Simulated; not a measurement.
# C2H7NS: results and run times by method

C2H7NS (SMILES CC(N)S) has 11 atoms, and is taken here as neutral and with spin multiplicity 1. A run at the CCSD(T)/def2-TZVPP level (233 basis functions) took 7.8 min, on 2 threads of an Arm Neoverse V1. Every run below took under ten minutes.

Neighbour distances include: C–S 1.83 Å, C–N 1.45 Å, C–C 1.52 Å, S–H 1.34 Å. Single points, computed with an electronic-structure code. Hardware for each run: 2 threads of an Arm Neoverse V1.

| Method | Basis | Energy (hartree) | Correlation energy (hartree) | HOMO–LUMO gap (eV) | Dipole (D) | Wall time | Notes |
| --- | --- | --- | --- | --- | --- | --- | --- |
| BLYP-D4 | def2-TZVPP (233 functions) | −533.37456 | – | 4.91 | – | 3.0 s |  |
| revPBE-D4 | def2-TZVPP (233 functions) | −533.34113 | – | 5.03 | – | 3.2 s |  |
| B97M-V | def2-TZVPP (233 functions) | −533.32029 | – | 5.57 | – | 13 s |  |
| r²SCAN-D4 | def2-TZVPP (233 functions) | −533.32206 | – | 5.63 | 2.75 | 7.0 s | also forces |
| HSE06-D4 | def2-TZVPP (233 functions) | −533.11981 | – | 6.39 | – | 4.4 s |  |
| PBE0-D4 | def2-TZVPP (233 functions) | −533.13572 | – | 7.17 | – | 4.0 s |  |
| r²SCANh-D4 | def2-TZVPP (233 functions) | −533.31489 | – | 6.44 | – | 7.0 s |  |
| B2PLYP | def2-TZVPP (233 functions) | −533.18054 | – | – | – | 8.0 s | 8 frozen orbitals |
| MP2 | def2-QZVPP (451 functions) | −532.66951 | −0.80261 | – | – | 32 s | 8 frozen orbitals |
| RPA@PBE | def2-TZVPP (233 functions) | −533.05339 | −1.24724 | – | – | 7.5 s | 8 frozen orbitals |
| CCSD(T) | def2-TZVPP (233 functions) | −532.67641 | −0.82757 | – | – | 7.8 min | 8 frozen orbitals |

With matching settings and hardware, B2PLYP/def2-TZVPP took about 2.7 times as long as BLYP-D4/def2-TZVPP, RPA@PBE/def2-TZVPP about 2.5 times and CCSD(T)/def2-TZVPP about 160 times. No ratio to BLYP-D4/def2-TZVPP is drawn for r²SCAN-D4/def2-TZVPP or MP2/def2-QZVPP, since the runs differ in settings.

The CCSD(T)/def2-TZVPP run was launched with `dft run in.yaml --threads 2 --pin off --events-out ev --progress --plain --max-ram 4352MiB`.

Each time is the wall time of a single run on a host shared with other jobs, which makes it rough. The program was a development build of December 2026, and later builds may differ in speed. Unless noted, its times include a search for a lower state from other starts. The results hold for the settings shown, and need not be converged.
